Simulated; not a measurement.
# What r²SCAN and CCSD(T) cost for C2H3LiOZn

C2H3LiOZn (SMILES [Li][O]C=[CH][ZnH]) has 8 atoms, and is taken here as neutral and with spin multiplicity 1. A run at the CCSD(T)/def2-SVP level (97 basis functions) took 7.8 s, on 1 thread of an AMD EPYC 9R45 (Zen 5). Every run below took under ten seconds.

Neighbour distances include: Zn–C 1.87 Å, C–O 1.32 Å, C–C 1.36 Å, Li–O 1.63 Å. Single points, run with an electronic-structure code. Each one ran with 1 thread of an AMD EPYC 9R45 (Zen 5).
- MP2 (def2-TZVPP, 218 functions; 8 frozen orbitals): 3.3 s; energy −1939.09431 hartree, correlation energy −1.45107 hartree
- CCSD(T) (def2-SVP, 97 functions; 8 frozen orbitals): 7.8 s; energy −1938.07562 hartree, correlation energy −0.86039 hartree

No ratio is drawn from the two times, since the runs differ in settings.

Another geometry was used too. Neighbour distances include: Zn–C 1.95 Å, C–O 1.32 Å, C–C 1.34 Å, Li–O 1.56 Å. Single point, computed with an electronic-structure code. Settings: def2-SVP (97 functions); no search from other starts. r²SCAN-D4 took 1.4 s on 1 thread of an AMD EPYC 9R45 (Zen 5). Result: energy −1939.67050 hartree.

The CCSD(T)/def2-SVP run was launched with `dft run input.yaml --threads 1 --pin off --max-ram 2610MiB --events-out events.jsonl --progress --plain --runs-dir runs`.

Each time is the wall time of a single run on a shared host, where other jobs can slow it. The program was a development build of December 2026, and later builds may differ in speed. Unless noted, its times include a search for a lower state from other starts. The results hold for the settings shown, and need not be converged.
